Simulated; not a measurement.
# How long does CCSD(T) take for C3H4BFN2?

C3H4BFN2 (SMILES Bc1cc(F)n[nH]1) has 11 atoms, and is taken here as neutral and with spin multiplicity 1. A run at the CCSD(T)/def2-SVP level (118 basis functions) finished in 20 s, on 2 threads of an Intel Xeon Platinum 8259CL (Cascade Lake).

Neighbour distances include: C–F 1.31 Å, N–N 1.31 Å, C–N 1.33 to 1.37 Å, C–C 1.40 Å. Single points, computed with an electronic-structure code. Each run used 2 threads of an Intel Xeon Platinum 8259CL (Cascade Lake).

| Method | Basis | Energy (hartree) | Correlation energy (hartree) | Wall time | Notes |
| --- | --- | --- | --- | --- | --- |
| MP2 | def2-TZVPP (273 functions) | −350.26033 | −1.21610 | 11 s | 7 frozen orbitals |
| CCSD(T) | def2-SVP (118 functions) | −349.68398 | −1.04624 | 20 s | 7 frozen orbitals |

No cost ratio is given, since the runs differ in settings.

Another geometry was used too. Neighbour distances include: C–F 1.33 Å, N–N 1.32 Å, C–N 1.32 to 1.36 Å, C–C 1.39 to 1.40 Å. Single point, computed with an electronic-structure code. Settings: def2-SVP (118 functions); no search from other starts. r²SCAN-D4 took 2.1 s on 2 threads of an Intel Xeon Platinum 8259CL (Cascade Lake). Result: energy −350.43460 hartree, HOMO–LUMO gap 3.83 eV.

The CCSD(T)/def2-SVP run was launched with `dft run input.yaml --threads 2 --pin off --max-ram 5220MiB --events-out events.jsonl --progress --plain --runs-dir runs`.

Each time is the wall time of a single run on a shared host, where other jobs can slow it. The program was a development build of December 2026, and later builds may differ in speed. Unless noted, its times include a search for a lower state from other starts. Results belong to these settings; their convergence is not shown here.
